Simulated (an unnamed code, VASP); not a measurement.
# Al4As3N at 3 levels of theory: results, times and hardware

The system is a crystal of composition Al4As3N. A run at the HSE06 level (8 atoms, 4×2×4 k mesh) needed 51 s in the unnamed code, on 4 threads of an AMD EPYC 9R45 (Zen 5).

Cell: 8 atoms, space group Pmm2, edges of 3.777, 7.678 and 5.243 Å, angles of 90°, 19.00 Å³ per atom. Single points with forces, stress and bands on a path, computed with the unnamed code. Settings: no spin polarisation. Hardware for each run: 4 threads of an AMD EPYC 9R45 (Zen 5).
- PBE (plane waves to 420 eV with PAW; 8×4×6 mesh): 5.7 s; no gap, pressure 2.2 GPa, largest force 0.181 eV/Å
- r²SCAN (plane waves to 500 eV with PAW; 8×4×6 mesh): 8.1 s; no gap, pressure 0.0 GPa, largest force 0.016 eV/Å
- HSE06 (plane waves to 420 eV with PAW; 4×2×4 mesh): 51 s; no gap, pressure 0.1 GPa, largest force 0.098 eV/Å

No ratio to PBE is drawn for r²SCAN or HSE06, since the runs differ in settings.

Starting cell: 8 atoms, space group Pmm2, edges of 3.808, 7.743 and 5.281 Å, angles of 90°, 19.46 Å³ per atom. Relaxation of cell and atoms, computed with VASP 6.6.1. Settings: plane waves to 660 eV with PAW (Al, As, N); a 6×4×4 k mesh; no spin polarisation; r²SCAN. Result: relaxed volume 18.99 Å³/atom, no gap.

The HSE06 run was launched with `dft run input.yaml --threads 4 --pin off --max-ram 6451MiB --backend cpu --events-out ev --progress --plain --runs-dir out`.

Times are wall-clock times, each measured once on a host shared with other jobs, which makes it rough. The unnamed code was a development build of December 2026, and later builds may differ in speed. Results belong to these settings; their convergence is not shown here.
